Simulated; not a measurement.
# C32F16MnN9 at 3 levels of theory: results, times and hardware

C32F16MnN9 has 58 atoms, and is taken here with a charge of −1 and with spin multiplicity 2. A run at the PBE0-D4/def2-SVP level (829 basis functions) needed 42 s, on one NVIDIA H100 GPU and 4 threads of an AMD EPYC 7R13 (Zen 3). Every run below took under a minute.

Neighbour distances: Mn–N 1.49 to 1.99 Å, C–F 1.33 Å, C–N 1.32 to 1.38 Å, C–C 1.40 to 1.46 Å. Single points, run with an electronic-structure code. Settings: def2-SVP (829 functions); unrestricted; no search from other starts; density fitting. Hardware for each run: one NVIDIA H100 GPU and 4 threads of an AMD EPYC 7R13 (Zen 3).
- PBE-D4 (started from an earlier run): 15 s; energy −4454.71802 hartree
- r²SCAN-D4 (started from an earlier run): 20 s; energy −4456.65590 hartree
- PBE0-D4: 42 s; energy −4454.61900 hartree

No ratio to PBE-D4 is drawn for r²SCAN-D4 or PBE0-D4, because of different settings or a start from an earlier run.

The PBE0-D4 run was launched with `dft run in.yaml --threads 4 --pin off --events-out ev --progress --plain --max-ram 46080MiB --backend cuda --devices 0, --max-vram 37GiB`.

Times are wall-clock times, each measured once on a shared host, where other jobs can slow it. Other jobs may have used the GPU too. The times of the program are those of a development build of December 2026. Results belong to these settings; their convergence is not shown here.
